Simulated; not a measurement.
# CH2AlFSi: results and run times by method

CH2AlFSi (SMILES [F][Al]1[CH2][Si]1) has 6 atoms, and is taken here as neutral and with spin multiplicity 3, which need not be its ground state. A run at the r²SCAN-D4/def2-SVP level (74 basis functions) needed 4.2 s, on 1 thread of an Arm Neoverse V1. Every run below took under ten seconds.

Neighbour distances include: Al–Si 2.38 Å, Al–F 1.68 Å, Si–C 1.98 Å, Al–C 2.06 Å. Single points, computed with an electronic-structure code. Settings: unrestricted. Hardware for each run: 1 thread of an Arm Neoverse V1.

| Method | Basis | Energy (hartree) | Wall time | Notes |
| --- | --- | --- | --- | --- |
| r²SCAN-D4 | def2-SVP (74 functions) | −670.65196 | 4.2 s | no search from other starts |
| HF | STO-3G (30 functions) | −661.10397 | 0.38 s |  |

No cost ratio is given, since the runs differ in settings.

The r²SCAN-D4/def2-SVP run was launched with `dft run input.yaml --threads 1 --pin off --max-ram 2610MiB --events-out events.jsonl --progress --plain --runs-dir runs`.

Each time is the wall time of a single run on a host shared with other jobs, which makes it rough. The program was a development build of December 2026, and later builds may differ in speed. Unless noted, its times include a search for a lower state from other starts. Results belong to these settings; their convergence is not shown here.
